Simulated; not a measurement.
How long does CCSD(T) take for SiH2SeO?

SiH2SeO has 5 atoms, and is taken here as neutral and with spin multiplicity 1. A run at the CCSD(T)/def2-TZVPP level (149 basis functions) needed 35 s, on 2 threads of an Arm Neoverse V1. Every run below took under a minute.

Neighbour distances: Se–O 1.99 Å, Si–O 1.71 Å, Si–H 1.54 Å, O–H 0.96 Å. Single points, run with an electronic-structure code. Settings: def2-TZVPP (149 functions). Each one ran with 2 threads of an Arm Neoverse V1.

Method     Energy (hartree)  Correlation energy (hartree)  HOMO–LUMO gap (eV)  Wall time  Notes
PBE-D4     −2766.84497       –                             –                   3.3 s
r²SCAN-D4  −2767.34521       –                             –                   6.0 s
B3LYP-D4   −2767.49776       –                             –                   2.7 s
PBE0-D4    −2766.94152       –                             2.50                2.7 s
ωB97M-V    −2767.26084       –                             –                   9.5 s
CCSD(T)    −2765.42237       −0.64837                      –                   35 s       15 frozen orbitals

On like hardware and at like settings, r²SCAN-D4 took about 1.8 times as long as PBE-D4, ωB97M-V about 2.9 times and CCSD(T) about 11 times.

The CCSD(T) run was launched with:
    dft run in.yaml --threads 2 --pin off --events-out ev --progress --plain --max-ram 4352MiB

Times are wall-clock times, each measured once on a host shared with other jobs, which makes it rough. The times of the program are those of a development build of December 2026. Unless noted, its times include a search for a lower state from other starts. The results hold for the settings shown, and need not be converged.
